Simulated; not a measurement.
# The cost of calculations on C2H7GaO

C2H7GaO has 11 atoms, and is taken here as neutral and with spin multiplicity 1. A run at the CCSD(T)/def2-TZVPP level (239 basis functions) finished in 9.0 s, on one NVIDIA H100 GPU and 2 threads of an AMD EPYC 7R13 (Zen 3). Every run below took under a minute.

Neighbour distances include: Ga–O 2.32 Å, Ga–C 1.97 Å, C–O 1.48 Å, C–C 1.50 Å. Single points, run with an electronic-structure code.

| Method | Basis | Energy (hartree) | Correlation energy (hartree) | HOMO–LUMO gap (eV) | Dipole (D) | Wall time | Hardware | Notes |
| --- | --- | --- | --- | --- | --- | --- | --- | --- |
| LDA | def2-TZVPP (239 functions) | −2076.19503 | – | 3.85 | – | 1.8 s | 2 threads, AMD EPYC 7R13 (Zen 3) |  |
| BLYP-D4 | def2-TZVPP (239 functions) | −2080.55244 | – | 3.91 | – | 2.7 s | 2 threads, AMD EPYC 7R13 (Zen 3) |  |
| B97M-V | def2-TZVPP (239 functions) | −2080.14283 | – | 4.32 | – | 12 s | 2 threads, AMD EPYC 7R13 (Zen 3) |  |
| r²SCAN-D4 | def2-TZVPP (239 functions) | −2080.43365 | – | 4.46 | 2.02 | 6.5 s | 2 threads, AMD EPYC 7R13 (Zen 3) | also forces |
| HSE06-D4 | def2-TZVPP (239 functions) | −2080.09173 | – | 5.19 | – | 4.9 s | 2 threads, AMD EPYC 7R13 (Zen 3) |  |
| PBE0-D4 | def2-TZVPP (239 functions) | −2080.10145 | – | 5.96 | – | 4.1 s | 2 threads, AMD EPYC 7R13 (Zen 3) |  |
| r²SCAN0-D4 | def2-TZVPP (239 functions) | −2080.38790 | – | 6.28 | – | 7.0 s | 2 threads, AMD EPYC 7R13 (Zen 3) |  |
| B2PLYP | def2-TZVPP (239 functions) | −2080.03600 | – | – | – | 8.0 s | 2 threads, AMD EPYC 7R13 (Zen 3) | 12 frozen orbitals |
| MP2 | def2-QZVPP (470 functions) | −2079.11377 | −1.12280 | – | – | 8.5 s | 1 × NVIDIA H100 + 2 threads, AMD EPYC 7R13 (Zen 3) | 12 frozen orbitals |
| RPA@PBE | def2-TZVPP (239 functions) | −2079.22834 | −1.35022 | – | – | 7.0 s | 2 threads, AMD EPYC 7R13 (Zen 3) | 12 frozen orbitals |
| CCSD(T) | def2-TZVPP (239 functions) | −2078.83838 | −0.89523 | – | – | 9.0 s | 1 × NVIDIA H100 + 2 threads, AMD EPYC 7R13 (Zen 3) | 12 frozen orbitals |

On like hardware and at like settings, PBE0-D4/def2-TZVPP took about 2.2 times as long as LDA/def2-TZVPP, B2PLYP/def2-TZVPP about 4.4 times and RPA@PBE/def2-TZVPP about 3.9 times. No ratio to LDA/def2-TZVPP is drawn for r²SCAN-D4/def2-TZVPP, MP2/def2-QZVPP or CCSD(T)/def2-TZVPP, since the runs differ in hardware or settings.

The CCSD(T)/def2-TZVPP run was launched with `dft run in.yaml --threads 2 --pin off --events-out ev --progress --plain --max-ram 32768MiB --backend cuda --devices 0, --max-vram 18GiB`.

Times are wall-clock times, each measured once on a shared host, where other jobs can slow it. Other jobs may have used the GPU too. The program was a development build of December 2026, and later builds may differ in speed. Unless noted, its times include a search for a lower state from other starts. Results belong to these settings; their convergence is not shown here.
